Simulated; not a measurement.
# How long does r²SCAN take for SnH2SO?

SnH2SO has 5 atoms, and is taken here as neutral and with spin multiplicity 1. A run at the r²SCAN-D4/def2-SVP level (68 basis functions) took 1.8 s, on 1 thread of an Arm Neoverse V1. Every run below took under ten seconds.

Neighbour distances: Sn–S 2.25 Å, O–H 0.96 Å. No bond of normal length joins H2O and SnS, which come within 2.71 Å. Single points, run with an electronic-structure code. Each one ran with 1 thread of an Arm Neoverse V1.

| Method | Basis | Energy (hartree) | Wall time | Notes |
| --- | --- | --- | --- | --- |
| r²SCAN-D4 | def2-SVP (68 functions) | −688.79407 | 1.8 s | no search from other starts; core potential |
| HF | STO-3G (43 functions) | −6431.41501 | 0.59 s |  |

No cost ratio is given, since the runs differ in settings.

The r²SCAN-D4/def2-SVP run was launched with `dft run input.yaml --threads 1 --pin off --max-ram 2610MiB --events-out events.jsonl --progress --plain --runs-dir runs`.

Times are wall-clock times, each measured once on a host shared with other jobs, which makes it rough. The times of the program are those of a development build of December 2026. Unless noted, its times include a search for a lower state from other starts. The results hold for the settings shown, and need not be converged.
